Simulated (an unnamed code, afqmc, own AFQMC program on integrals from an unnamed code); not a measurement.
# The cost of calculations on CHf

CHf has 2 atoms, and is taken here as neutral and with spin multiplicity 3, which need not be its ground state. A run at the CCSDT(Q)/def2-TZVPP level (87 basis functions) took 1.9 min in the unnamed code, on one NVIDIA H100 GPU and 2 threads of an AMD EPYC 7R13 (Zen 3).

Neighbour distances: Hf–C 1.80 Å. The geometry need not be a minimum. Single points, run with the unnamed code. Settings: core potential.

| Method | Basis | Energy (hartree) | Correlation energy (hartree) | Wall time | Hardware | Notes |
| --- | --- | --- | --- | --- | --- | --- |
| PBE | def2-TZVPP (87 functions) | −85.85132 | – | 13 s | 1 thread, AMD EPYC 7R13 (Zen 3) | unrestricted |
| r²SCAN | def2-TZVPP (87 functions) | −85.87201 | – | 18 s | 1 thread, AMD EPYC 7R13 (Zen 3) | unrestricted |
| HF | def2-TZVPP (87 functions) | −85.12290 | – | 10 s | 1 thread, AMD EPYC 7R13 (Zen 3) | unrestricted |
| B3LYP | def2-TZVPP (87 functions) | −85.89219 | – | 7.0 s | 1 thread, AMD EPYC 7R13 (Zen 3) | unrestricted |
| PBE0 | def2-TZVPP (87 functions) | −85.81220 | – | 2.9 s | 1 thread, AMD EPYC 7R13 (Zen 3) | unrestricted |
| ωB97M-V | def2-TZVPP (87 functions) | −85.76898 | – | 22 s | 1 thread, AMD EPYC 7R13 (Zen 3) | unrestricted |
| B2PLYP | def2-TZVPP (87 functions) | −85.67657 | – | 7.5 s | 1 thread, AMD EPYC 7R13 (Zen 3) | 5 frozen orbitals; unrestricted |
| RPA@PBE | def2-TZVPP (87 functions) | −85.47907 | −0.39185 | 16 s | 1 thread, AMD EPYC 7R13 (Zen 3) | 5 frozen orbitals; unrestricted |
| CCSD(T) | def2-TZVPP (87 functions) | −85.36060 | −0.24851 | 64 s | 1 × NVIDIA H100 + 2 threads, AMD EPYC 7R13 (Zen 3) | 5 frozen orbitals; unrestricted |
| CCSD(T) | def2-QZVPP (138 functions) | −85.37379 | −0.25893 | 80 s | 1 × NVIDIA H100 + 2 threads, AMD EPYC 7R13 (Zen 3) | 5 frozen orbitals; unrestricted |
| CCSDT(Q) | def2-TZVPP (87 functions) | −85.36329 | −0.25120 | 1.9 min | 1 × NVIDIA H100 + 2 threads, AMD EPYC 7R13 (Zen 3) | 5 frozen orbitals; unrestricted |
| CCSDTQ | def2-SVP (46 functions) | −85.26709 | −0.22202 | 58 s | 1 × NVIDIA H100 + 2 threads, AMD EPYC 7R13 (Zen 3) | 5 frozen orbitals; restricted open-shell |

No ratio to PBE/def2-TZVPP is drawn for the higher levels, because of different hardware or settings or searches for a lower state. Some correlated runs don't start from the lowest Hartree–Fock determinant. ⟨S²⟩ of the unrestricted determinant reaches 2.45, against 2.00 for a pure spin state. CCSDT(Q)/def2-TZVPP lies 2.69 millihartree below CCSD(T)/def2-TZVPP. The T1 diagnostic reaches 0.068, so coupled cluster is less dependable here than usual.

The geometry is the same as above. Single point, run with afqmc (an in-house AFQMC program). Settings: def2-TZVPP (87 functions); unrestricted; 8 correlated electrons; integrals made beforehand. AFQMC/HF (phaseless, with the HF trial state; statistical error 1.26 millihartree) result: energy −85.35159 hartree.

Another geometry was used too. Neighbour distances: Hf–C 1.62 Å. The geometry need not be a minimum. Single points, run with the unnamed code. Settings: def2-TZVPP (87 functions); core potential.

| Method | Energy (hartree) | Wall time | Hardware | Notes |
| --- | --- | --- | --- | --- |
| PBE | −85.81917 | 4.8 s | 1 thread, AMD EPYC 7R13 (Zen 3) | unrestricted |
| MRCISD+Q(4,4) | −85.31332 | 24 s | 1 × NVIDIA H100 + 2 threads, AMD EPYC 7R13 (Zen 3) | frozen core; restricted open-shell |

No ratio is drawn from the two times, since the runs differ in hardware and settings.

The CCSDT(Q)/def2-TZVPP run was launched with `dft run in.yaml --threads 2 --pin off --events-out ev --progress --plain --max-ram 24576MiB --backend cuda --devices 0, --max-vram 18GiB`.

Times are wall-clock times, each measured once on a host shared with other jobs, which makes it rough. Other jobs may have used the GPU too. The times of the unnamed code are those of a development build of December 2026. Unless noted, its times include a search for a lower state from other starts. The results hold for the settings shown, and need not be converged.
